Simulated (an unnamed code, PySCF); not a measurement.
# The cost of calculations on C3H4F2O

C3H4F2O (SMILES FC=COCF) has 10 atoms, and is taken here as neutral and with spin multiplicity 1.

Neighbour distances: C–F 1.34 to 1.37 Å, C–O 1.37 Å, C–C 1.32 Å, C–H 1.08 to 1.10 Å. Single points, computed with the unnamed code. Each one ran with 2 threads of an Intel Xeon at 2.7 GHz.

| Method | Basis | Energy (hartree) | Wall time | Notes |
| --- | --- | --- | --- | --- |
| r²SCAN-D4 | def2-SVP (104 functions) | −391.08898 | 1.3 s | no search from other starts |
| HF | STO-3G (34 functions) | −384.40047 | 0.26 s |  |

No ratio is drawn from the two times, since the runs differ in settings.

Another geometry was used too. Neighbour distances: C–F 1.35 Å, C–O 1.35 to 1.39 Å, C–C 1.33 Å, C–H 1.08 to 1.10 Å. TDDFT calculation with polarisability, run with PySCF 2.14.0 (with in-house routines). Settings: def2-SVPD (161 functions); density fitting; PBE0 (6 singlets and 2 triplets). Result: lowest singlet excitation 6.51 eV, HOMO–LUMO gap 7.53 eV.

The r²SCAN-D4/def2-SVP run was launched with `dft run input.yaml --threads 2 --pin off --max-ram 4350MiB --events-out events.jsonl --progress --plain --runs-dir runs`.

Each time is the wall time of a single run on a host shared with other jobs, which makes it rough. The unnamed code was a development build of December 2026, and later builds may differ in speed. Unless noted, its times include a search for a lower state from other starts. The results hold for the settings shown, and need not be converged.
